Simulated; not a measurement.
How long does CCSD(T) take for C3H3FNa?

C3H3FNa has 8 atoms, and is taken here with a charge of +1 and with spin multiplicity 1. A run at the CCSD(T)/def2-SVP level (86 basis functions) finished in 9.6 s, on 1 thread of an Arm Neoverse V1. Every run below took under a minute.

Neighbour distances: Na–F 2.10 Å, C–F 1.41 Å, C–C 1.30 to 1.31 Å, C–H 1.09 to 1.10 Å. Single points, run with an electronic-structure code. Each one ran with 1 thread of an Arm Neoverse V1.

Method   Basis                       Energy (hartree)  Correlation energy (hartree)  HOMO–LUMO gap (eV)  Wall time  Notes
PBE0     def2-TZVPD (213 functions)  −377.74443        –                             6.01                11 s       also forces
MP2      def2-TZVPP (198 functions)  −377.36767        −0.87388                      –                   6.3 s      5 frozen orbitals
CCSD(T)  def2-SVP (86 functions)     −376.80725        −0.62102                      –                   9.6 s      5 frozen orbitals

No ratio to PBE0/def2-TZVPD is drawn for MP2/def2-TZVPP or CCSD(T)/def2-SVP, since the runs differ in settings.

Another geometry was used too. Neighbour distances: Na–F 1.94 Å, C–F 1.42 Å, C–C 1.29 Å, C–H 1.08 Å. Single point, computed with an electronic-structure code. Settings: def2-SVP (86 functions); no search from other starts. r²SCAN-D4 took 2.7 s on 1 thread of an Arm Neoverse V1. Result: energy −377.63355 hartree.

The CCSD(T)/def2-SVP run was launched with:
    dft run input.yaml --threads 1 --pin off --max-ram 2610MiB --events-out events.jsonl --progress --plain --runs-dir runs

Times are wall-clock times, each measured once on a host shared with other jobs, which makes it rough. The program was a development build of December 2026, and later builds may differ in speed. Unless noted, its times include a search for a lower state from other starts. The results hold for the settings shown, and need not be converged.
